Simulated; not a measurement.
# CH2O3 at 2 levels of theory: results, times and hardware

CH2O3 (SMILES O=C(O)O) has 6 atoms, and is taken here as neutral and with spin multiplicity 3, which need not be its ground state. A run at the B2PLYP/aug-pcseg-2 level (230 basis functions) took 48 s, on 2 threads of an Arm Neoverse V2. Every run below took under a minute.

Neighbour distances: C–O 1.20 to 1.33 Å, O–H 0.96 Å. Single point with forces, run with an electronic-structure code. Settings: aug-pcseg-2 (230 functions); unrestricted. B2PLYP (4 frozen orbitals) took 48 s on 2 threads of an Arm Neoverse V2. Result: energy −264.69482 hartree.

Another geometry was used too. Neighbour distances: C–O 1.03 to 1.35 Å, O–H 1.00 to 1.07 Å. The geometry need not be a minimum. Single point with forces, computed with an electronic-structure code. Settings: aug-pcseg-2 (230 functions); unrestricted. PBE0-D3(BJ)-ATM took 26 s on 2 threads of an Arm Neoverse V2. Result: energy −264.49082 hartree, dipole 1.19 D.

The B2PLYP run was launched with `dft run in.yaml --threads 2 --pin off --events-out ev --progress --plain --max-ram 4352MiB`.

Times are wall-clock times, each measured once on a shared host, where other jobs can slow it. The program was a development build of December 2026, and later builds may differ in speed. Unless noted, its times include a search for a lower state from other starts. Results belong to these settings; their convergence is not shown here.
